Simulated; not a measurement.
The cost of calculations on C2CuO2

C2CuO2 has 5 atoms, and is taken here with a charge of +2 and with spin multiplicity 2. A run at the PBE0-D4/def2-TZVP level (169 basis functions) needed 3.4 s, on 4 threads of an Arm Neoverse V1, building on an earlier run. Every run below took under ten seconds.

Neighbour distances: Cu–C 1.93 Å, C–O 1.12 Å. Single points, computed with an electronic-structure code. Settings: def2-TZVP (169 functions); unrestricted; no search from other starts; started from an earlier run. Hardware for each run: 4 threads of an Arm Neoverse V1.

Method     Energy (hartree)  Wall time
PBE-D4     −1865.92946       2.2 s
r²SCAN-D4  −1866.28902       4.9 s
PBE0-D4    −1865.92391       3.4 s

No ratio to PBE-D4 is drawn for r²SCAN-D4 or PBE0-D4, because of a start from an earlier run.

The PBE0-D4 run was launched with:
    dft run in.yaml --threads 4 --pin off --events-out ev --progress --plain --max-ram 3916MiB

Each time is the wall time of a single run on a shared host, where other jobs can slow it. The times of the program are those of a development build of December 2026. The results hold for the settings shown, and need not be converged.
